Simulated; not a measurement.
# CH4AsB: results and run times by method

CH4AsB (SMILES B1C[AsH]1) has 7 atoms, and is taken here as neutral and with spin multiplicity 1. A run at the CCSD(T)/def2-TZVPP level (166 basis functions) needed 12 s, on 2 threads of an Intel Xeon 6975P-C (Granite Rapids). Every run below took under a minute.

Neighbour distances include: C–As 2.05 Å, B–As 2.00 Å, B–C 1.50 Å, As–H 1.53 Å. Single points, computed with an electronic-structure code. Each one ran with 2 threads of an Intel Xeon 6975P-C (Granite Rapids).

| Method | Basis | Energy (hartree) | Correlation energy (hartree) | HOMO–LUMO gap (eV) | Dipole (D) | Wall time | Notes |
| --- | --- | --- | --- | --- | --- | --- | --- |
| LDA | def2-TZVPP (166 functions) | −2297.24752 | – | 3.22 | – | 0.55 s |  |
| BLYP-D4 | def2-TZVPP (166 functions) | −2301.22790 | – | 3.34 | – | 1.1 s |  |
| B97M-V | def2-TZVPP (166 functions) | −2300.80849 | – | 3.91 | – | 3.4 s |  |
| r²SCAN-D4 | def2-TZVPP (166 functions) | −2301.15676 | – | 3.87 | 0.94 | 1.9 s | also forces |
| CAM-B3LYP-D4 | def2-TZVPP (166 functions) | −2301.28620 | – | 7.71 | – | 1.4 s |  |
| HSE06-D4 | def2-TZVPP (166 functions) | −2300.84946 | – | 4.55 | – | 1.4 s |  |
| PBE0-D4 | def2-TZVPP (166 functions) | −2300.85247 | – | 5.33 | – | 1.2 s |  |
| PBE-QIDH | def2-TZVPP (166 functions) | −2300.51339 | – | – | – | 2.2 s | 11 frozen orbitals |
| MP2 | def2-QZVPP (323 functions) | −2299.93169 | −0.83797 | – | – | 8.5 s | 11 frozen orbitals |
| RPA@PBE | def2-TZVPP (166 functions) | −2299.88751 | −0.88106 | – | – | 1.9 s | 11 frozen orbitals |
| CCSD(T) | def2-TZVPP (166 functions) | −2299.63248 | −0.58665 | – | – | 12 s | 11 frozen orbitals |

On like hardware and at like settings, PBE-QIDH/def2-TZVPP took about 2.1 times as long as BLYP-D4/def2-TZVPP, RPA@PBE/def2-TZVPP about 1.8 times and CCSD(T)/def2-TZVPP about 11 times. No ratio to BLYP-D4/def2-TZVPP is drawn for r²SCAN-D4/def2-TZVPP or MP2/def2-QZVPP, since the runs differ in settings.

The CCSD(T)/def2-TZVPP run was launched with `dft run in.yaml --threads 2 --pin off --events-out ev --progress --plain --max-ram 4352MiB`.

Times are wall-clock times, each measured once on a shared host, where other jobs can slow it. The program was a development build of December 2026, and later builds may differ in speed. Unless noted, its times include a search for a lower state from other starts. The results hold for the settings shown, and need not be converged.
